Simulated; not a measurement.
SnN2H4F2: results and run times by method

The system is a crystal of composition SnN2H4F2. A run at the HSE06 level (9 atoms, 6×6×4 k mesh) finished in 2.0 min, on one NVIDIA H100 GPU and 2 threads of an AMD EPYC 7R13 (Zen 3). Every run below took under five minutes.

Cell: 9 atoms, space group C2/m, edges of 5.583, 5.583 and 4.971 Å, angles of 106.5°, 106.5° and 34°, 9.19 Å³ per atom. Single points with forces, stress and bands on a path, run with an electronic-structure code. Settings: no spin polarisation.

Method  Basis        k mesh  Gap (eV)  Pressure (GPa)  Largest force (eV/Å)  Wall time  Hardware                                            Notes
PBE     PAW, 420 eV  8×8×6   3.33      5.6             0.410                 11 s       2 threads, AMD EPYC 7R13 (Zen 3)
r²SCAN  PAW, 500 eV  8×8×6   3.80      0.8             0.064                 21 s       2 threads, AMD EPYC 7R13 (Zen 3)
HSE06   PAW, 420 eV  6×6×4   4.73      0.7             0.156                 2.0 min    1 × NVIDIA H100 + 2 threads, AMD EPYC 7R13 (Zen 3)  also fields on a grid
PBE0    PAW, 420 eV  6×6×4   5.47      0.7             0.155                 4.2 min    1 × NVIDIA H100 + 2 threads, AMD EPYC 7R13 (Zen 3)

No ratio to PBE is drawn for r²SCAN, HSE06 or PBE0, since the runs differ in hardware or settings.

Starting cell: 9 atoms, space group C2/m, edges of 5.598, 5.598 and 5.059 Å, angles of 104.4°, 104.4° and 34.3°, 9.58 Å³ per atom. Relaxation of cell and atoms, computed with an electronic-structure code. Settings: plane waves to 500 eV with PAW; an 8×8×6 k mesh; no spin polarisation. r²SCAN+rVV10 took 2.8 min on 2 threads of an AMD EPYC 7R13 (Zen 3). Result: relaxed volume 9.19 Å³/atom, gap 3.75 eV.

The r²SCAN+rVV10 run was launched with:
    dft run input.yaml --threads 2 --pin off --max-ram 29491MiB --backend cpu --events-out ev --progress --plain --runs-dir out

Each time is the wall time of a single run on a host shared with other jobs, which makes it rough. Other jobs may have used the GPU too. The program was a development build of December 2026, and later builds may differ in speed. Gaps are read on the k mesh, which can miss the band edges. The results hold for the settings shown, and need not be converged.
